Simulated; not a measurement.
# Timings for Ba2InBiSe5: r²SCAN and PBE0

The system is a crystal of composition Ba2InBiSe5. A run at the PBE0 level (18 atoms, 4×4×2 k mesh) took 11 min, on 6 threads of an Intel Xeon Platinum 8488C (Sapphire Rapids).

Cell: 18 atoms, space group Cmc2_1, edges of 9.885, 9.885 and 13.340 Å, angles of 90°, 90° and 154.6°, 31.04 Å³ per atom. Single points with forces, stress, DOS, Bader charges, populations and fields on a grid, run with an electronic-structure code. Settings: no spin polarisation. Each one ran with 6 threads of an Intel Xeon Platinum 8488C (Sapphire Rapids).

| Method | Basis | k mesh | Gap (eV) | Pressure (GPa) | Largest force (eV/Å) | Wall time | Notes |
| --- | --- | --- | --- | --- | --- | --- | --- |
| r²SCAN | PAW (an earlier set), 500 eV | 8×8×2 | 1.44 | 0.0 | 0.010 | 4.6 min | also bands on a path |
| PBE0 | PAW (an earlier set), 420 eV | 4×4×2 | 2.45 | −0.4 | 0.110 | 11 min |  |

No ratio is drawn from the two times, since the runs differ in settings.

Starting cell: 18 atoms, space group Cmc2_1, edges of 9.800, 9.800 and 13.181 Å, angles of 90°, 90° and 154.5°, 30.29 Å³ per atom. Relaxation of cell and atoms, run with an electronic-structure code. Settings: plane waves to 500 eV with PAW (an earlier set); a 6×6×2 k mesh; no spin polarisation. r²SCAN took 6.5 min on 6 threads of an Intel Xeon Platinum 8488C (Sapphire Rapids). Result: relaxed volume 31.04 Å³/atom, gap 1.51 eV.

The PBE0 run was launched with `dft run input.yaml --threads 6 --pin off --max-ram 14336MiB --backend cpu --events-out ev --progress --plain --runs-dir out`.

Times are wall-clock times, each measured once on a host shared with other jobs, which makes it rough. The program was a development build of December 2026, and later builds may differ in speed. Gaps are read on the k mesh, which can miss the band edges. Results belong to these settings; their convergence is not shown here.
